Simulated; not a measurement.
# The cost of calculations on C32H16ClN8Sc

C32H16ClN8Sc has 58 atoms, and is taken here as neutral and with spin multiplicity 1. A run at the RPA@PBE/def2-SVP level (689 basis functions) took 21 s, on one NVIDIA H100 GPU and 4 threads of an AMD EPYC 7R13 (Zen 3), building on an earlier run. Every run below took under a minute.

Neighbour distances include: Sc–Cl 2.31 Å, Sc–N 2.14 Å, C–N 1.33 to 1.38 Å, C–C 1.40 to 1.46 Å. Single points, computed with an electronic-structure code. Settings: no search from other starts. Hardware for each run: one NVIDIA H100 GPU and 4 threads of an AMD EPYC 7R13 (Zen 3).

| Method | Basis | Energy (hartree) | Correlation energy (hartree) | HOMO–LUMO gap (eV) | Dipole (D) | Wall time | Notes |
| --- | --- | --- | --- | --- | --- | --- | --- |
| PBE-D4 | def2-TZVP (1418 functions) | −2886.62274 | – | 1.38 | – | 19 s | density fitting; started from an earlier run |
| r²SCAN-D4 | def2-SVP (689 functions) | −2885.97292 | – | 1.48 | 3.33 | 17 s | density fitting; started from an earlier run; also forces |
| HF | 6-31G (432 functions) | −2875.53590 | – | 4.99 | – | 8.0 s | density fitting |
| B3LYP-D4 | 6-31G (432 functions) | −2887.97877 | – | 2.19 | – | 9.5 s | density fitting |
| HSE06-D4 | def2-SVP (689 functions) | −2884.65404 | – | 1.73 | – | 14 s | density fitting; started from an earlier run |
| PBE0-D4 | def2-TZVP (1418 functions) | −2886.74233 | – | 2.29 | – | 24 s | density fitting; started from an earlier run |
| MP2 | def2-SVP (689 functions) | −2880.57062 | −5.77150 | – | – | 44 s | 50 frozen orbitals; started from an earlier run |
| RPA@PBE | def2-SVP (689 functions) | −2883.09847 | −8.64224 | – | – | 21 s | 50 frozen orbitals; started from an earlier run |

No ratio to PBE-D4/def2-TZVP is drawn for the higher levels, because of different settings or a start from an earlier run.

The RPA@PBE/def2-SVP run was launched with `dft run in.yaml --threads 4 --pin off --events-out ev --progress --plain --max-ram 66560MiB --backend cuda --devices 0, --max-vram 37GiB`.

Each time is the wall time of a single run on a host shared with other jobs, which makes it rough. Other jobs may have used the GPU too. The program was a development build of December 2026, and later builds may differ in speed. The results hold for the settings shown, and need not be converged.
